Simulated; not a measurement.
# C4H5F at 11 levels of theory: results, times and hardware

C4H5F (SMILES FCC1=CC1) has 10 atoms, and is taken here as neutral and with spin multiplicity 1. A run at the CCSD(T)/def2-TZVPP level (225 basis functions) took 2.5 min, on 2 threads of an Arm Neoverse V2. Every run below took under five minutes.

Neighbour distances: C–F 1.38 Å, C–C 1.29 to 1.50 Å, C–H 1.08 to 1.10 Å. Single points, run with an electronic-structure code. Each one ran with 2 threads of an Arm Neoverse V2.

| Method | Basis | Energy (hartree) | Correlation energy (hartree) | HOMO–LUMO gap (eV) | Dipole (D) | Wall time | Notes |
| --- | --- | --- | --- | --- | --- | --- | --- |
| LDA | def2-TZVPP (225 functions) | −253.18993 | – | 5.03 | – | 1.2 s |  |
| revPBE-D4 | def2-TZVPP (225 functions) | −255.22201 | – | 5.19 | – | 2.1 s |  |
| B97M-V | def2-TZVPP (225 functions) | −255.24562 | – | 5.69 | – | 11 s |  |
| r²SCAN-D4 | def2-TZVPP (225 functions) | −255.13914 | – | 5.58 | 1.19 | 5.5 s | also forces |
| HSE06-D4 | def2-TZVPP (225 functions) | −254.98243 | – | 6.57 | – | 3.0 s |  |
| PBE0-D4 | def2-TZVPP (225 functions) | −254.99612 | – | 7.36 | – | 2.8 s |  |
| r²SCAN0-D4 | def2-TZVPP (225 functions) | −255.10999 | – | 7.63 | – | 5.5 s |  |
| PBE-QIDH | def2-TZVPP (225 functions) | −254.95107 | – | – | – | 6.5 s | 5 frozen orbitals |
| MP2 | def2-QZVPP (435 functions) | −254.78829 | −0.95933 | – | – | 27 s | 5 frozen orbitals |
| RPA@PBE | def2-TZVPP (225 functions) | −255.18998 | −1.42062 | – | – | 6.0 s | 5 frozen orbitals |
| CCSD(T) | def2-TZVPP (225 functions) | −254.77792 | −0.96003 | – | – | 2.5 min | 5 frozen orbitals |

With matching settings and hardware, PBE-QIDH/def2-TZVPP took about 5.2 times as long as LDA/def2-TZVPP, RPA@PBE/def2-TZVPP about 4.8 times and CCSD(T)/def2-TZVPP about 120 times. No ratio to LDA/def2-TZVPP is drawn for r²SCAN-D4/def2-TZVPP or MP2/def2-QZVPP, since the runs differ in settings.

The CCSD(T)/def2-TZVPP run was launched with `dft run in.yaml --threads 2 --pin off --events-out ev --progress --plain --max-ram 4352MiB`.

Each time is the wall time of a single run on a shared host, where other jobs can slow it. The program was a development build of December 2026, and later builds may differ in speed. Unless noted, its times include a search for a lower state from other starts. The results hold for the settings shown, and need not be converged.
